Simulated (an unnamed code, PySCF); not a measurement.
# Timings for C5H2N2: r²SCAN, CCSD(T) and more

C5H2N2 (SMILES C=C=C(C#N)C#N) has 9 atoms, and is taken here as neutral and with spin multiplicity 1. A run at the CCSD(T)/def2-SVP level (108 basis functions) took 11 s in the unnamed code, on 2 threads of an Intel Xeon at 2.7 GHz.

Neighbour distances: C–N 1.16 Å, C–C 1.30 to 1.44 Å, C–H 1.10 Å. Single points, run with the unnamed code. Each run used 2 threads of an Intel Xeon at 2.7 GHz.
- MP2 (def2-TZVPP, 245 functions; 7 frozen orbitals): 6.3 s; energy −300.53974 hartree, correlation energy −1.12076 hartree
- CCSD(T) (def2-SVP, 108 functions; 7 frozen orbitals): 11 s; energy −300.07566 hartree, correlation energy −1.00005 hartree

No cost ratio is given, since the runs differ in settings.

Another geometry was used too. Neighbour distances: C–N 1.14 Å, C–C 1.29 to 1.42 Å, C–H 1.08 Å. NMR calculation with field gradients and fields on a grid, run with PySCF 2.14.0 (with in-house routines). Settings: pcSseg-1 (129 functions); density fitting; PBE0 on 1 thread of an Arm Neoverse N1. Result: mean C shielding 62.3 ppm, mean H shielding 25.72 ppm, HOMO–LUMO gap 6.18 eV.

Neighbour distances: C–N 1.14 Å, C–C 1.29 to 1.42 Å, C–H 1.08 Å. Single point, computed with the unnamed code. Settings: def2-SVP (108 functions); no search from other starts. r²SCAN-D4 took 1.5 s on 2 threads of an Intel Xeon at 2.7 GHz. Result: energy −300.71867 hartree.

The CCSD(T)/def2-SVP run was launched with `dft run input.yaml --threads 2 --pin off --max-ram 4350MiB --events-out events.jsonl --progress --plain --runs-dir runs`.

Times are wall-clock times, each measured once on a shared host, where other jobs can slow it. The unnamed code was a development build of December 2026, and later builds may differ in speed. Unless noted, its times include a search for a lower state from other starts. Results belong to these settings; their convergence is not shown here.
